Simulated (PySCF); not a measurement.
# C5H9NSe at 2 levels of theory: results, times and hardware

C5H9NSe (SMILES C=CC(=[Se])N(C)C) has 16 atoms, and is taken here as neutral and with spin multiplicity 1. An NMR calculation at the PBE0/pcSseg-1 level (188 basis functions) took 20 s in PySCF, on 1 thread of an Intel Xeon 6975P-C (Granite Rapids). Every run below took under a minute.

Neighbour distances: C–Se 1.81 Å, C–N 1.33 to 1.44 Å, C–C 1.33 to 1.46 Å, C–H 1.08 to 1.09 Å. NMR calculation, computed with PySCF 2.14.0 (with in-house routines). Settings: pcSseg-1 (188 functions); density fitting; continuum solvent, dimethylsulfoxide. PBE0 took 20 s on 1 thread of an Intel Xeon 6975P-C (Granite Rapids). Result: mean C shielding 70.2 ppm, mean H shielding 27.16 ppm, HOMO–LUMO gap 4.34 eV.

Another geometry was used too. Neighbour distances: C–Se 1.81 Å, C–N 1.34 to 1.45 Å, C–C 1.33 to 1.46 Å, C–H 1.08 to 1.09 Å. NMR calculation, run with PySCF 2.14.0 (with in-house routines). Settings: pcSseg-1 (188 functions); density fitting. CAM-B3LYP took 32 s on 1 thread of an Intel Xeon Platinum 8581C (Emerald Rapids). Result: mean C shielding 62.9 ppm, mean H shielding 27.29 ppm, HOMO–LUMO gap 6.05 eV.

Times are wall-clock times, each measured once on a host shared with other jobs, which makes it rough. Results belong to these settings; their convergence is not shown here.
